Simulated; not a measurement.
# How long does CCSD(T) take for C6Ge?

C6Ge has 7 atoms, and is taken here with a charge of +1 and with spin multiplicity 2. A run at the CCSD(T)/def2-SVP level (116 basis functions) took 46 s, on 4 threads of an Arm Neoverse V1, building on an earlier run. Every run below took under a minute.

Neighbour distances: Ge–C 1.96 to 2.00 Å, C–C 1.31 to 1.88 Å. Single points, computed with an electronic-structure code. Settings: unrestricted; no search from other starts. Each one ran with 4 threads of an Arm Neoverse V1.

| Method | Basis | Energy (hartree) | Correlation energy (hartree) | Wall time | Notes |
| --- | --- | --- | --- | --- | --- |
| BLYP-D4 | def2-TZVP (234 functions) | −2305.13833 | – | 4.4 s | started from an earlier run |
| PBE-D4 | def2-TZVP (234 functions) | −2304.53453 | – | 5.0 s | started from an earlier run; also forces |
| r²SCAN-D4 | def2-TZVP (234 functions) | −2304.97261 | – | 11 s | started from an earlier run |
| HF | STO-3G (48 functions) | −2275.61403 | – | 0.40 s |  |
| BHLYP-D4 | def2-TZVP (234 functions) | −2304.93858 | – | 20 s | started from an earlier run |
| PBE0-D4 | def2-TZVP (234 functions) | −2304.57008 | – | 9.5 s | started from an earlier run |
| B2PLYP | def2-TZVP (234 functions) | −2304.54537 | – | 13 s | 15 frozen orbitals; started from an earlier run |
| MP2 | def2-TZVP (234 functions) | −2303.05761 | −0.99959 | 9.5 s | 15 frozen orbitals; started from an earlier run |
| RPA@PBE | def2-TZVP (234 functions) | −2303.60802 | −1.65777 | 9.0 s | 15 frozen orbitals; started from an earlier run |
| CCSD(T) | def2-SVP (116 functions) | −2302.49976 | −0.96468 | 46 s | 15 frozen orbitals; started from an earlier run |

No ratio to PBE-D4/def2-TZVP is drawn for the higher levels, since the runs differ in settings. ⟨S²⟩ of the unrestricted determinant reaches 2.23, against 0.75 for a pure spin state. The T1 diagnostic reaches 0.060, so coupled cluster is less dependable here than usual.

The CCSD(T)/def2-SVP run was launched with `dft run in.yaml --threads 4 --pin off --events-out ev --progress --plain --max-ram 4787MiB`.

Times are wall-clock times, each measured once on a host shared with other jobs, which makes it rough. The times of the program are those of a development build of December 2026. The results hold for the settings shown, and need not be converged.
